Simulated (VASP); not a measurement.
# What PBE and G₀W₀@PBE cost for RaF2

The system is a crystal of composition RaF2. A run at the G₀W₀@PBE level (3 atoms, 4×4×4 k mesh) needed 6.9 min in VASP, with 1 MPI rank on an Intel Xeon.

Cell: 3 atoms, space group Fm-3m, edges of 4.503 Å, angles of 60°, 21.52 Å³ per atom. Single points, computed with VASP 6.6.1. Settings: a 4×4×4 k mesh; no spin polarisation. Hardware for each run: 1 MPI rank on an Intel Xeon.

| Method | Basis | Gap (eV) | Pressure (GPa) | Wall time | Notes |
| --- | --- | --- | --- | --- | --- |
| PBE | PAW (F, Ra_sv), 600 eV | 6.06 | 1.7 | 15 s |  |
| r²SCAN | PAW (F, Ra_sv), 660 eV | 6.64 | 0.4 | 79 s |  |
| HSE06 | PAW (F, Ra_sv), 520 eV | 7.92 | 0.8 | 18 min |  |
| G₀W₀@LDA | PAW (F_GW, Ra_sv), 500 eV | 8.70 | – | 9.2 min | 254 bands; screening to 140 eV; PRECFOCK = Fast |
| G₀W₀@PBE | PAW (F_GW, Ra_sv), 500 eV | 8.66 | – | 6.9 min | 254 bands; screening to 140 eV; PRECFOCK = Fast |

No ratio to PBE is drawn for the higher levels, since the runs differ in settings. The 8.70 eV of G₀W₀@LDA is a quasiparticle gap; its starting point has 5.72 eV. The times of r²SCAN and HSE06 include a first step with PBE, which took 21 s and 26 s. Of the 6.9 min for G₀W₀@PBE, the GW step itself took 5.7 min.

Each step of the G₀W₀@PBE run was launched with `mpirun -np 1 vasp_std > vasp.out`.

Times are wall-clock times, each measured once on a host shared with other jobs, which makes it rough. Gaps are read on the k mesh, which can miss the band edges. The results hold for the settings shown, and need not be converged.
